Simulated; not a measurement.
# Timings for SnPNH3: HF and r²SCAN

SnPNH3 (SMILES [NH2+]1[P-][SnH]1) has 6 atoms, and is taken here as neutral and with spin multiplicity 2. A run at the r²SCAN-D4/def2-SVP level (73 basis functions) needed 5.4 s, on 1 thread of an Arm Neoverse V2.

Neighbour distances include: Sn–P 2.50 Å, Sn–N 2.43 Å, P–N 1.80 Å, Sn–H 1.83 Å. Single points, run with an electronic-structure code. Settings: unrestricted. Hardware for each run: 1 thread of an Arm Neoverse V2.

| Method | Basis | Energy (hartree) | Wall time | Notes |
| --- | --- | --- | --- | --- |
| r²SCAN-D4 | def2-SVP (73 functions) | −612.04567 | 5.4 s | no search from other starts; core potential |
| HF | STO-3G (44 functions) | −6355.64113 | 1.5 s |  |

No cost ratio is given, since the runs differ in settings.

The r²SCAN-D4/def2-SVP run was launched with `dft run input.yaml --threads 1 --pin off --max-ram 2610MiB --events-out events.jsonl --progress --plain --runs-dir runs`.

Each time is the wall time of a single run on a shared host, where other jobs can slow it. The program was a development build of December 2026, and later builds may differ in speed. Unless noted, its times include a search for a lower state from other starts. The results hold for the settings shown, and need not be converged.
